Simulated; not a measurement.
# What PBE and r²SCAN cost for YbCN3H3

The system is a crystal of composition YbCN3H3. A run at the r²SCAN level (16 atoms, 7×7×5 k mesh) took 62 s, on 1 thread of an Arm Neoverse V1.

Cell: 16 atoms, space group P6_3/m, edges of 5.260, 5.260 and 6.670 Å, angles of 90°, 90° and 120°, 9.99 Å³ per atom. Single points with forces, stress, populations and field gradients, computed with an electronic-structure code. Settings: a 7×7×5 k mesh. Each one ran with 1 thread of an Arm Neoverse V1.

| Method | Basis | Gap (eV) | Pressure (GPa) | Largest force (eV/Å) | Wall time | Notes |
| --- | --- | --- | --- | --- | --- | --- |
| PBE+SOC | fully relativistic PAW, 420 eV | none | 2.0 | 0.063 | 4.5 min | noncollinear spin |
| r²SCAN | PAW, 500 eV | none | −0.9 | 0.300 | 62 s | no spin polarisation |

No ratio is drawn from the two times, since the runs differ in settings.

The r²SCAN run was launched with `dft run input.yaml --threads 1 --pin off --max-ram 2560MiB --backend cpu --events-out ev --progress --plain --runs-dir out`.

Times are wall-clock times, each measured once on a host shared with other jobs, which makes it rough. The times of the program are those of a development build of December 2026. With spin, its times can include a search for a lower state. Results belong to these settings; their convergence is not shown here.
